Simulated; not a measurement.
How long does CCSD(T) take for HfH4S3O?

HfH4S3O (SMILES [OH][Hf]([SH])([SH])[SH]) has 9 atoms, and is taken here as neutral and with spin multiplicity 1. A run at the CCSD(T)/def2-TZVPP level (269 basis functions) finished in 7.1 min, on 4 threads of an Arm Neoverse V1. Every run below took under ten minutes.

Neighbour distances: Hf–S 2.44 Å, Hf–O 1.89 Å, S–H 1.35 Å, O–H 0.95 Å. Single points, computed with an electronic-structure code. Settings: core potential. Each one ran with 4 threads of an Arm Neoverse V1.

Method     Basis                       Energy (hartree)  Correlation energy (hartree)  HOMO–LUMO gap (eV)  Dipole (D)  Wall time  Notes
LDA        def2-TZVPP (269 functions)  −1315.74906       –                             3.94                –           3.2 s
revPBE-D4  def2-TZVPP (269 functions)  −1320.35500       –                             4.05                –           5.5 s
B97M-V     def2-TZVPP (269 functions)  −1320.21362       –                             4.61                –           18 s
r²SCAN-D4  def2-TZVPP (269 functions)  −1320.44054       –                             4.50                1.87        12 s       also forces
HSE06-D4   def2-TZVPP (269 functions)  −1319.99819       –                             5.26                –           9.0 s
PBE0-D4    def2-TZVPP (269 functions)  −1320.02529       –                             6.04                –           9.0 s
ωB97X-V    def2-TZVPP (269 functions)  −1320.29460       –                             10.48               –           19 s
B2PLYP     def2-TZVPP (269 functions)  −1319.99685       –                             –                   –           14 s       16 frozen orbitals
MP2        def2-QZVPP (468 functions)  −1318.82689       −1.21662                      –                   –           34 s       16 frozen orbitals
RPA@PBE    def2-TZVPP (269 functions)  −1319.24947       −1.75801                      –                   –           9.5 s      16 frozen orbitals
CCSD(T)    def2-TZVPP (269 functions)  −1318.77172       −1.19924                      –                   –           7.1 min    16 frozen orbitals

At the same numerical settings on the same kind of machine, B2PLYP/def2-TZVPP took about 4.2 times as long as LDA/def2-TZVPP, RPA@PBE/def2-TZVPP about 2.9 times and CCSD(T)/def2-TZVPP about 130 times. No ratio to LDA/def2-TZVPP is drawn for r²SCAN-D4/def2-TZVPP or MP2/def2-QZVPP, since the runs differ in settings.

The CCSD(T)/def2-TZVPP run was launched with:
    dft run in.yaml --threads 4 --pin off --events-out ev --progress --plain --max-ram 10444MiB

Each time is the wall time of a single run on a host shared with other jobs, which makes it rough. The program was a development build of December 2026, and later builds may differ in speed. Unless noted, its times include a search for a lower state from other starts. The results hold for the settings shown, and need not be converged.
